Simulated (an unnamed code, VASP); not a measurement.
# How long does r²SCAN take for CaGa2P2?

The system is a crystal of composition CaGa2P2. A relaxation of cell and atoms at the r²SCAN+rVV10 level (5 atoms, 8×8×8 k mesh) needed 2.1 min in the unnamed code, on 2 threads of an Arm Neoverse N1.

Starting cell: 5 atoms, space group I4/mmm, edges of 5.439 Å, angles of 129.1°, 129.1° and 74.9°, 18.89 Å³ per atom. Relaxation of cell and atoms, computed with the unnamed code. Further output: fields on a grid. Settings: plane waves to 500 eV with PAW; an 8×8×8 k mesh; no spin polarisation. r²SCAN+rVV10 took 2.1 min on 2 threads of an Arm Neoverse N1. Result: relaxed volume 19.05 Å³/atom, no gap.

The cell is the same as at the start above. Single point with forces, stress and fields on a grid, computed with VASP 6.6.1. Settings: plane waves to 500 eV with PAW (Ca_sv, Ga_d, P); a 6×6×6 k mesh; no spin polarisation; PBEsol. Result: no gap, pressure 0.1 GPa.

The r²SCAN+rVV10 run was launched with `dft run input.yaml --threads 2 --pin off --max-ram 2211MiB --backend cpu --events-out ev --progress --plain --runs-dir out`.

Times are wall-clock times, each measured once on a host shared with other jobs, which makes it rough. The unnamed code was a development build of December 2026, and later builds may differ in speed. Results belong to these settings; their convergence is not shown here.
